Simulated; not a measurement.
How long does r²SCAN take for AlSi2NH6Cl2?

AlSi2NH6Cl2 (SMILES [Cl][AlH-]1[SiH2]N[SiH2][Cl+]1) has 12 atoms, and is taken here as neutral and with spin multiplicity 1. A run at the r²SCAN-D4/def2-SVP level (134 basis functions) needed 4.2 s, on 2 threads of an Arm Neoverse V2. Every run below took under ten seconds.

Neighbour distances include: Si–Cl 2.11 Å, Al–Cl 2.04 to 2.24 Å, Al–Si 2.46 Å, Si–N 1.69 to 1.83 Å. Single points, computed with an electronic-structure code. Hardware for each run: 2 threads of an Arm Neoverse V2.

Method     Basis                     Energy (hartree)  HOMO–LUMO gap (eV)  Wall time  Notes
r²SCAN-D4  def2-SVP (134 functions)  −1799.57004       5.10                4.2 s      no search from other starts
HF         STO-3G (56 functions)     −1776.82279       –                   0.30 s

No ratio is drawn from the two times, since the runs differ in settings.

The r²SCAN-D4/def2-SVP run was launched with:
    dft run input.yaml --threads 2 --pin off --max-ram 6090MiB --events-out events.jsonl --progress --plain --runs-dir runs

Each time is the wall time of a single run on a shared host, where other jobs can slow it. The program was a development build of December 2026, and later builds may differ in speed. Unless noted, its times include a search for a lower state from other starts. The results hold for the settings shown, and need not be converged.
